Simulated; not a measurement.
# What HF and r²SCAN cost for C3H6N2Si2

C3H6N2Si2 (SMILES C#C[Si](N)([SiH3])C#N) has 13 atoms, and is taken here as neutral and with spin multiplicity 1. A run at the r²SCAN-D4/def2-SVP level (136 basis functions) took 1.9 s, on 4 threads of an Arm Neoverse V1. Every run below took under ten seconds.

Neighbour distances include: Si–Si 2.31 Å, Si–N 1.73 Å, Si–C 1.85 to 1.89 Å, C–N 1.15 Å. Single points, computed with an electronic-structure code. Each one ran with 4 threads of an Arm Neoverse V1.
- r²SCAN-D4 (def2-SVP, 136 functions; no search from other starts): 1.9 s; energy −805.83010 hartree
- HF (STO-3G, 49 functions): 0.18 s; energy −794.35601 hartree

No ratio is drawn from the two times, since the runs differ in settings.

The r²SCAN-D4/def2-SVP run was launched with `dft run input.yaml --threads 4 --pin off --max-ram 7830MiB --events-out events.jsonl --progress --plain --runs-dir runs`.

Each time is the wall time of a single run on a host shared with other jobs, which makes it rough. The program was a development build of December 2026, and later builds may differ in speed. Unless noted, its times include a search for a lower state from other starts. The results hold for the settings shown, and need not be converged.
